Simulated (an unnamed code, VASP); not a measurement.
# Al2SbN: results and run times by method

The system is a crystal of composition Al2SbN. A run at the HSE06 level (4 atoms, 4×4×2 k mesh) needed 4.4 min in VASP, with 1 MPI rank on an AMD EPYC 7R43 (Zen 3). Every run below took under five minutes.

Cell: 4 atoms, space group P-4m2, edges of 3.473, 3.473 and 5.796 Å, angles of 90°, 17.47 Å³ per atom. Single points with forces and stress, run with VASP 6.6.1. Settings: plane waves to 520 eV with PAW (Al, N, Sb); no spin polarisation. Each run used 1 MPI rank on an AMD EPYC 7R43 (Zen 3).

| Method | k mesh | Gap (eV) | Pressure (GPa) | Largest force (eV/Å) | Wall time |
| --- | --- | --- | --- | --- | --- |
| PBE | 6×6×4 | none | 2.5 | 0.039 | 25 s |
| r²SCAN | 6×6×4 | none | 0.0 | 0.046 | 1.7 min |
| HSE06 | 4×4×2 | none | −0.2 | 0.965 | 4.4 min |

No ratio to PBE is drawn for r²SCAN or HSE06, since the runs differ in settings. The times of r²SCAN and HSE06 include a first step with PBE, which took 20 s and 11 s.

Starting cell: 4 atoms, space group P-4m2, edges of 3.507, 3.507 and 5.827 Å, angles of 90°, 17.91 Å³ per atom. Relaxation of cell and atoms, computed with the unnamed code. Settings: plane waves to 500 eV with PAW; a 6×6×4 k mesh; no spin polarisation; r²SCAN. Result: relaxed volume 17.47 Å³/atom, no gap.

Each step of the HSE06 run was launched with `mpirun -np 1 vasp_std > vasp.out`.

Each time is the wall time of a single run on a shared host, where other jobs can slow it. The unnamed code was a development build of December 2026. The 4×4×2 mesh is coarse, and a denser one would cost more. Results belong to these settings; their convergence is not shown here.
